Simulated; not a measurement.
# What PBE and PBE0 cost for Si4H4

Si4H4 has 8 atoms, and is taken here with a charge of −1 and with spin multiplicity 2. A run at the PBE0-D4/def2-TZVPD level (208 basis functions) took 6.5 s, on 4 threads of an Intel Xeon 6975P-C (Granite Rapids).

Neighbour distances: Si–Si 2.30 to 2.53 Å, Si–H 1.49 to 1.76 Å. Single points, computed with an electronic-structure code. Settings: def2-TZVPD (208 functions); unrestricted; no search from other starts. Hardware for each run: 4 threads of an Intel Xeon 6975P-C (Granite Rapids).

| Method | Energy (hartree) | Wall time | Notes |
| --- | --- | --- | --- |
| PBE-D4 | −1159.76416 | 2.5 s | started from an earlier run |
| r²SCAN-D4 | −1160.22784 | 4.7 s | started from an earlier run |
| PBE0-D4 | −1159.85681 | 6.5 s |  |

No ratio to PBE-D4 is drawn for r²SCAN-D4 or PBE0-D4, because of different settings or a start from an earlier run. The highest filled level lies above zero in at least one run, where the extra charge is then held only by the finite basis.

The PBE0-D4 run was launched with `dft run in.yaml --threads 4 --pin off --events-out ev --progress --plain --max-ram 4787MiB`.

Times are wall-clock times, each measured once on a shared host, where other jobs can slow it. The times of the program are those of a development build of December 2026. The results hold for the settings shown, and need not be converged.
